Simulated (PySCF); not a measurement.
# Timings for C7H10O: WP04 and PBE0

C7H10O (SMILES O=CC1CC2CC2C1) has 18 atoms, and is taken here as neutral and with spin multiplicity 1. A run at the PBE0/def2-SVP level (162 basis functions) finished in 11 s in PySCF, on 1 thread of an Arm Neoverse V2. Every run below took under a minute.

Neighbour distances: C–O 1.20 Å, C–C 1.50 to 1.54 Å, C–H 1.08 to 1.11 Å. NMR calculation, computed with PySCF 2.14.0 (with in-house routines). Settings: pcSseg-1 (186 functions); density fitting; continuum solvent, water. WP04 took 27 s on 1 thread of an Arm Neoverse V2. Result: mean C shielding 118.7 ppm, mean H shielding 29.60 ppm, HOMO–LUMO gap 5.67 eV.

The geometry is the same as above. Single point, computed with PySCF 2.14.0 (with in-house routines). Settings: def2-SVP (162 functions); density fitting; continuum solvent, water. PBE0 took 11 s on 1 thread of an Arm Neoverse V2. Result: energy −347.30323 hartree, HOMO–LUMO gap 6.82 eV, dipole 3.46 D.

Times are wall-clock times, each measured once on a host shared with other jobs, which makes it rough. Results belong to these settings; their convergence is not shown here.
